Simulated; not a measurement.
# The cost of calculations on CH4F2GaS

CH4F2GaS (SMILES C[S+](F)[GaH][F]) has 9 atoms, and is taken here with a charge of +1 and with spin multiplicity 1. A run at the r²SCAN-D4/def2-SVP level (112 basis functions) took 1.4 s, on 2 threads of an Intel Xeon 6975P-C (Granite Rapids).

Neighbour distances include: Ga–S 2.48 Å, Ga–F 1.73 Å, S–F 1.68 Å, C–S 1.79 Å. Single points, computed with an electronic-structure code. Hardware for each run: 2 threads of an Intel Xeon 6975P-C (Granite Rapids).
- r²SCAN-D4 (def2-SVP, 112 functions; no search from other starts): 1.4 s; energy −2562.27166 hartree, HOMO–LUMO gap 3.99 eV
- HF (STO-3G, 46 functions): 0.30 s; energy −2529.66347 hartree

No cost ratio is given, since the runs differ in settings.

The r²SCAN-D4/def2-SVP run was launched with `dft run input.yaml --threads 2 --pin off --max-ram 4350MiB --events-out events.jsonl --progress --plain --runs-dir runs`.

Each time is the wall time of a single run on a shared host, where other jobs can slow it. The program was a development build of December 2026, and later builds may differ in speed. Unless noted, its times include a search for a lower state from other starts. The results hold for the settings shown, and need not be converged.
